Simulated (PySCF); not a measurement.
C4H8O3Si: results and run times by method

C4H8O3Si (SMILES COC(=O)[SiH2]CC=O) has 16 atoms, and is taken here as neutral and with spin multiplicity 1. An NMR calculation at the PBE0/pcSseg-1 level (183 basis functions) finished in 25 s in PySCF, on 1 thread of an Arm Neoverse V1. Every run below took under a minute.

Neighbour distances include: Si–C 1.92 to 1.93 Å, C–O 1.20 to 1.43 Å, C–C 1.48 Å, Si–H 1.46 Å. NMR calculations, run with PySCF 2.14.0 (with in-house routines). Settings: pcSseg-1 (183 functions); density fitting. Each one ran with 1 thread of an Arm Neoverse V1.

Method     Mean C shielding (ppm)  Mean H shielding (ppm)  HOMO–LUMO gap (eV)  Wall time  Notes
CAM-B3LYP  63.7                    27.30                   9.19                35 s       continuum solvent, benzene
PBE0       69.8                    27.26                   6.50                25 s

No ratio is drawn from the two times, since the runs differ in settings.

Each time is the wall time of a single run on a shared host, where other jobs can slow it. The results hold for the settings shown, and need not be converged.
